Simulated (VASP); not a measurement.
# Ga4Si8P4: results and run times by method

The system is an interface cell of composition Ga4Si8P4. A run at the HSE06 level (16 atoms, 4×3×1 k mesh) finished in 24 min in VASP, on one NVIDIA H100 GPU and 4 MPI ranks on an AMD EPYC 7R13 (Zen 3).

Cell: 16 atoms, edges of 3.842, 5.433 and 15.377 Å, angles of 90°. Single points with forces and stress, run with VASP 6.6.1. Settings: no spin polarisation.

| Method | Basis | k mesh | Gap (eV) | Largest force (eV/Å) | Wall time | Hardware | Notes |
| --- | --- | --- | --- | --- | --- | --- | --- |
| PBEsol | PAW (Ga_d, P, Si), 400 eV | 6×4×2 | 0.80 | 0.014 | 6.2 min | 1 MPI rank, Intel Xeon |  |
| r²SCAN | PAW (Ga_d, P, Si), 440 eV | 4×3×1 | 1.15 | 0.068 | 6.3 min | 1 MPI rank, Intel Xeon |  |
| HSE06 | PAW (Ga_d, P, Si), 400 eV | 4×3×1 | 1.55 | 0.122 | 24 min | 1 × NVIDIA H100 + 4 MPI ranks, AMD EPYC 7R13 (Zen 3) | PRECFOCK = Fast |

No ratio to PBEsol is drawn for r²SCAN or HSE06, since the runs differ in hardware or settings. The times of r²SCAN and HSE06 include a first step with PBE, which took 2.1 min and 49 s.

Each step of the HSE06 run was launched with `mpirun -np 4 vasp_std > vasp.out`.

Times are wall-clock times, each measured once on a shared host, where other jobs can slow it. Other jobs may have used the GPU too. Gaps lie between the cell's highest filled and lowest empty level on the k mesh. Results belong to these settings; their convergence is not shown here.
